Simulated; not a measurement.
How long does r²SCAN take for Si4H4O?

Si4H4O (SMILES [O+]1=[SiH][SiH2][SiH]=[Si-]1) has 9 atoms, and is taken here as neutral and with spin multiplicity 1. A run at the r²SCAN-D4/def2-SVP level (106 basis functions) took 1.5 s, on 2 threads of an Intel Xeon 6975P-C (Granite Rapids). Every run below took under ten seconds.

Neighbour distances: Si–Si 2.24 to 2.33 Å, Si–O 1.60 to 1.71 Å, Si–H 1.47 to 1.50 Å. Single points, computed with an electronic-structure code. Each run used 2 threads of an Intel Xeon 6975P-C (Granite Rapids).

Method     Basis                     Energy (hartree)  HOMO–LUMO gap (eV)  Wall time  Notes
r²SCAN-D4  def2-SVP (106 functions)  −1234.97357       0.67                1.5 s      no search from other starts
HF         STO-3G (45 functions)     −1218.41989       –                   0.24 s

No ratio is drawn from the two times, since the runs differ in settings.

The r²SCAN-D4/def2-SVP run was launched with:
    dft run input.yaml --threads 2 --pin off --max-ram 4350MiB --events-out events.jsonl --progress --plain --runs-dir runs

Times are wall-clock times, each measured once on a shared host, where other jobs can slow it. The times of the program are those of a development build of December 2026. Unless noted, its times include a search for a lower state from other starts. The results hold for the settings shown, and need not be converged.
